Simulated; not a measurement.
C6H7F at 2 levels of theory: results, times and hardware

C6H7F (SMILES C=C1C(C)=CC1F) has 14 atoms, and is taken here as neutral and with spin multiplicity 1. A run at the r²SCAN-D4/def2-SVP level (133 basis functions) took 1.9 s, on 4 threads of an Arm Neoverse V1.

Neighbour distances: C–F 1.38 Å, C–C 1.32 to 1.53 Å, C–H 1.07 to 1.09 Å. Single points, run with an electronic-structure code. Hardware for each run: 4 threads of an Arm Neoverse V1.

Method     Basis                     Energy (hartree)  Wall time  Notes
r²SCAN-D4  def2-SVP (133 functions)  −332.18205        1.9 s      no search from other starts
HF         STO-3G (42 functions)     −326.44039        0.16 s

No cost ratio is given, since the runs differ in settings.

The r²SCAN-D4/def2-SVP run was launched with:
    dft run input.yaml --threads 4 --pin off --max-ram 7830MiB --events-out events.jsonl --progress --plain --runs-dir runs

Each time is the wall time of a single run on a host shared with other jobs, which makes it rough. The program was a development build of December 2026, and later builds may differ in speed. Unless noted, its times include a search for a lower state from other starts. The results hold for the settings shown, and need not be converged.
